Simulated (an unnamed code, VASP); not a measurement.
# The cost of calculations on AgO

The system is a crystal of composition AgO. A run at the HSE06-D3(BJ) level (2 atoms, 6×6×6 k mesh) needed 7.4 s in the unnamed code, on 4 threads of an Arm Neoverse V1.

Cell: 2 atoms, space group F-43m, edges of 3.405 Å, angles of 60°, 13.96 Å³ per atom. Single points with forces and stress, run with the unnamed code. Settings: a 6×6×6 k mesh; no spin polarisation.

| Method | Basis | Gap (eV) | Pressure (GPa) | Wall time | Hardware | Notes |
| --- | --- | --- | --- | --- | --- | --- |
| PBE | PAW, 420 eV | none | 17.8 | 0.49 s | 4 threads, Arm Neoverse V1 | also populations and fields on a grid |
| r²SCAN | PAW, 500 eV | none | 14.1 | 3.5 s | 1 thread, Arm Neoverse V1 |  |
| HF | PAW, 420 eV | none | 18.5 | 11 s | 4 threads, Arm Neoverse V1 | also DOS and populations |
| CAM-B3LYP | PAW, 420 eV | none | 14.2 | 9.4 s | 4 threads, Arm Neoverse V1 | also DOS and populations |
| HSE06-D3(BJ) | PAW, 420 eV | none | 10.0 | 7.4 s | 4 threads, Arm Neoverse V1 | also DOS and populations |

At the same numerical settings on the same kind of machine, HSE06-D3(BJ) took about 0.65 times as long as HF. A ratio under one can come from fewer iterations or a quieter host.

The starting cell is the same as above. Relaxations of cell and atoms, computed with VASP 6.6.1.

| Method | Basis | k mesh | Relaxed volume (Å³/atom) | Gap (eV) | Hardware | Notes |
| --- | --- | --- | --- | --- | --- | --- |
| LDA | PAW (Ag, O), 600 eV | 16×16×16 | 14.55 | none | 1 MPI rank, AMD EPYC 9R45 (Zen 5) | no spin polarisation |
| r²SCAN | PAW (Ag, O), 660 eV | 8×8×8 | 15.46 | none | 1 MPI rank, Intel Xeon | spin-polarised; also populations |

r²SCAN includes a first relaxation with PBE.

The HSE06-D3(BJ) run was launched with `dft run input.yaml --threads 4 --pin off --max-ram 8192MiB --backend cpu --events-out ev --progress --plain --runs-dir out`.

Each time is the wall time of a single run on a shared host, where other jobs can slow it. The unnamed code was a development build of December 2026, and later builds may differ in speed. The results hold for the settings shown, and need not be converged.
